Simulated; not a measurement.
# How long does r²SCAN take for CrAuO2?

The system is a crystal of composition CrAuO2. A run at the r²SCAN level (8 atoms, 12×12×4 k mesh) needed 15 s, on 2 threads of an Arm Neoverse V2.

Cell: 8 atoms, space group P6_3/mmc, edges of 3.016, 3.016 and 12.230 Å, angles of 90°, 90° and 120°, 12.04 Å³ per atom. Single points with forces and stress, computed with an electronic-structure code. Settings: no spin polarisation.

| Method | Basis | k mesh | Gap (eV) | Pressure (GPa) | Largest force (eV/Å) | Wall time | Hardware | Notes |
| --- | --- | --- | --- | --- | --- | --- | --- | --- |
| PBE | PAW, 420 eV | 12×12×4 | none | −3.2 | 0.075 | 7.0 s | 2 threads, Arm Neoverse V2 |  |
| PBEsol+U | PAW, 420 eV | 7×7×2 | none | −11.6 | 0.065 | 2.7 s | 4 threads, Arm Neoverse V2 | U = 1 eV on Cr; also populations |
| r²SCAN | PAW, 500 eV | 12×12×4 | none | −8.2 | 0.115 | 15 s | 2 threads, Arm Neoverse V2 |  |

No ratio to PBE is drawn for r²SCAN, since the runs differ in settings.

The r²SCAN run was launched with `dft run input.yaml --threads 2 --pin off --max-ram 5120MiB --backend cpu --events-out ev --progress --plain --runs-dir out`.

Each time is the wall time of a single run on a host shared with other jobs, which makes it rough. The times of the program are those of a development build of December 2026. Results belong to these settings; their convergence is not shown here.
